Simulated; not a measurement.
# The cost of calculations on Ba2In3Br3

The system is a crystal of composition Ba2In3Br3. A run at the r²SCAN level (8 atoms, 6×6×4 k mesh) finished in 62 s, on 1 thread of an Intel Xeon 6975P-C (Granite Rapids). Every run below took under five minutes.

Cell: 8 atoms, space group Pmmm, edges of 5.191, 5.414 and 9.939 Å, angles of 90°, 34.91 Å³ per atom. Single points with forces and stress, run with an electronic-structure code. Settings: no spin polarisation. Each one ran with 1 thread of an Intel Xeon 6975P-C (Granite Rapids).
- PBE (plane waves to 420 eV with PAW; 4×4×2 mesh): 11 s; no gap, pressure 0.0 GPa, largest force 0.117 eV/Å
- r²SCAN (plane waves to 500 eV with PAW; 6×6×4 mesh): 62 s; no gap, pressure −0.5 GPa, largest force 0.186 eV/Å

No ratio is drawn from the two times, since the runs differ in settings.

The r²SCAN run was launched with `dft run input.yaml --threads 1 --pin off --max-ram 2560MiB --backend cpu --events-out ev --progress --plain --runs-dir out`.

Each time is the wall time of a single run on a shared host, where other jobs can slow it. The program was a development build of December 2026, and later builds may differ in speed. The results hold for the settings shown, and need not be converged.
